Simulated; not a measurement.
Timings for ZrGe12: PBE, RPA@PBE and more

ZrGe12 has 13 atoms, and is taken here with a charge of +1 and with spin multiplicity 2. A run at the RPA@PBE/def2-SVP level (415 basis functions) needed 20 s, on one NVIDIA H100 GPU and 2 threads of an AMD EPYC 7R13 (Zen 3), building on an earlier run. Every run below took under five minutes.

Neighbour distances: Zr–Ge 2.74 to 3.49 Å, Ge–Ge 2.47 to 2.99 Å. Single points, run with an electronic-structure code. Settings: unrestricted; no search from other starts.

Method     Basis                      Energy (hartree)  Correlation energy (hartree)  Wall time  Hardware                                            Notes
PBE-D4     def2-SVP (415 functions)   −24964.45078      –                             5.5 s      1 × NVIDIA H100 + 2 threads, AMD EPYC 7R13 (Zen 3)  density fitting; core potential; started from an earlier run
r²SCAN-D4  def2-TZVP (616 functions)  −24971.16726      –                             11 s       1 × NVIDIA H100 + 2 threads, AMD EPYC 7R13 (Zen 3)  density fitting; core potential; started from an earlier run
HF         STO-3G (243 functions)     −28124.31762      –                             3.2 min    2 threads, AMD EPYC 7R13 (Zen 3)
PBE0-D4    def2-SVP (415 functions)   −24964.98551      –                             9.0 s      1 × NVIDIA H100 + 2 threads, AMD EPYC 7R13 (Zen 3)  density fitting; core potential; started from an earlier run
MP2        def2-SVP (415 functions)   −24950.73648      −3.11575                      28 s       1 × NVIDIA H100 + 2 threads, AMD EPYC 7R13 (Zen 3)  108 frozen orbitals; core potential; started from an earlier run
RPA@PBE    def2-SVP (415 functions)   −24951.52984      −4.15241                      20 s       1 × NVIDIA H100 + 2 threads, AMD EPYC 7R13 (Zen 3)  108 frozen orbitals; core potential; started from an earlier run

No ratio to PBE-D4/def2-SVP is drawn for the higher levels, because of different settings or a start from an earlier run. ⟨S²⟩ of the unrestricted determinant reaches 1.68, against 0.75 for a pure spin state.

The RPA@PBE/def2-SVP run was launched with:
    dft run in.yaml --threads 2 --pin off --events-out ev --progress --plain --max-ram 32768MiB --backend cuda --devices 0, --max-vram 18GiB

Each time is the wall time of a single run on a shared host, where other jobs can slow it. Other jobs may have used the GPU too. The times of the program are those of a development build of December 2026. Results belong to these settings; their convergence is not shown here.
